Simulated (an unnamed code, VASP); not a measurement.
# Sr3MoP4: results and run times by method

The system is a crystal of composition Sr3MoP4. A relaxation of cell and atoms at the r²SCAN+rVV10 level (8 atoms, 6×6×2 k mesh) took 54 s in the unnamed code, on 4 threads of an Arm Neoverse V2.

Starting cell: 8 atoms, space group P4/mmm, edges of 4.058, 4.058 and 11.658 Å, angles of 90°, 23.99 Å³ per atom. Relaxation of cell and atoms, run with the unnamed code. Further output: fields on a grid. Settings: plane waves to 500 eV with PAW; a 6×6×2 k mesh; no spin polarisation. r²SCAN+rVV10 took 54 s on 4 threads of an Arm Neoverse V2. Result: relaxed volume 24.81 Å³/atom, no gap.

The cell is the same as at the start above. Single point with forces and stress, run with VASP 6.6.1. Settings: plane waves to 500 eV with PAW (Mo_sv, P, Sr_sv); a 6×6×2 k mesh; no spin polarisation; PBEsol. Result: no gap, pressure 0.2 GPa, largest force 0.012 eV/Å.

The r²SCAN+rVV10 run was launched with `dft run input.yaml --threads 4 --pin off --max-ram 4608MiB --backend cpu --events-out ev --progress --plain --runs-dir out`.

Times are wall-clock times, each measured once on a shared host, where other jobs can slow it. The unnamed code was a development build of December 2026, and later builds may differ in speed. The results hold for the settings shown, and need not be converged.
